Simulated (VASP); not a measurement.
The cost of calculations on Ta3Bi2O

The system is a crystal of composition Ta3Bi2O. A run at the r²SCAN level (6 atoms, 10×8×4 k mesh) needed 32 min in VASP, with 1 MPI rank on an AMD EPYC (Zen 5).

Cell: 6 atoms, space group Pmm2, edges of 3.595, 4.505 and 7.906 Å, angles of 90°, 21.34 Å³ per atom. Single points with forces and stress, computed with VASP 6.6.1. Settings: a 10×8×4 k mesh; no spin polarisation.

Method  Basis                         Gap (eV)  Pressure (GPa)  Largest force (eV/Å)  Wall time  Hardware
PBE     PAW (Bi_d, O, Ta_pv), 600 eV  none      0.1             0.057                 7.2 min    1 MPI rank, Intel Xeon
r²SCAN  PAW (Bi_d, O, Ta_pv), 660 eV  none      −2.1            0.049                 32 min     1 MPI rank, AMD EPYC (Zen 5)

No cost ratio is given, since the runs differ in hardware and settings. The time of r²SCAN includes a first step with PBE, which took 8.1 min.

Each step of the r²SCAN run was launched with:
    mpirun -np 1 vasp_std > vasp.out

Times are wall-clock times, each measured once on a shared host, where other jobs can slow it. The results hold for the settings shown, and need not be converged.
